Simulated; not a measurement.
Timings for CH3B2FO: r²SCAN, MP2 and more

CH3B2FO (SMILES O=BCBF) has 8 atoms, and is taken here as neutral and with spin multiplicity 1. A run at the MP2/def2-TZVPP level (197 basis functions) needed 4.2 s, on 1 thread of an Arm Neoverse V2. Every run below took under ten seconds.

Neighbour distances include: B–F 1.32 Å, B–O 1.21 Å, B–C 1.53 to 1.57 Å, C–H 1.10 Å. Single points, run with an electronic-structure code. Each one ran with 1 thread of an Arm Neoverse V2.

Method   Basis                       Energy (hartree)  Correlation energy (hartree)  HOMO–LUMO gap (eV)  Dipole (D)  Wall time  Notes
PBE0     def2-TZVPD (218 functions)  −264.60409        –                             8.11                3.52        8.1 s      also forces
MP2      def2-TZVPP (197 functions)  −264.35144        −0.83414                      –                   –           4.2 s      5 frozen orbitals
CCSD(T)  def2-SVP (85 functions)     −263.91420        −0.70996                      –                   –           5.7 s      5 frozen orbitals

No ratio to PBE0/def2-TZVPD is drawn for MP2/def2-TZVPP or CCSD(T)/def2-SVP, since the runs differ in settings.

Another geometry was used too. Neighbour distances include: B–F 1.31 Å, B–O 1.19 Å, B–C 1.55 to 1.58 Å, C–H 1.09 Å. Single point, computed with an electronic-structure code. Settings: def2-SVP (85 functions); no search from other starts. r²SCAN-D4 took 1.8 s on 1 thread of an Arm Neoverse V2. Result: energy −264.45229 hartree.

The MP2/def2-TZVPP run was launched with:
    dft run input.yaml --threads 1 --pin off --max-ram 2610MiB --events-out events.jsonl --progress --plain --runs-dir runs

Each time is the wall time of a single run on a host shared with other jobs, which makes it rough. The times of the program are those of a development build of December 2026. Unless noted, its times include a search for a lower state from other starts. Results belong to these settings; their convergence is not shown here.
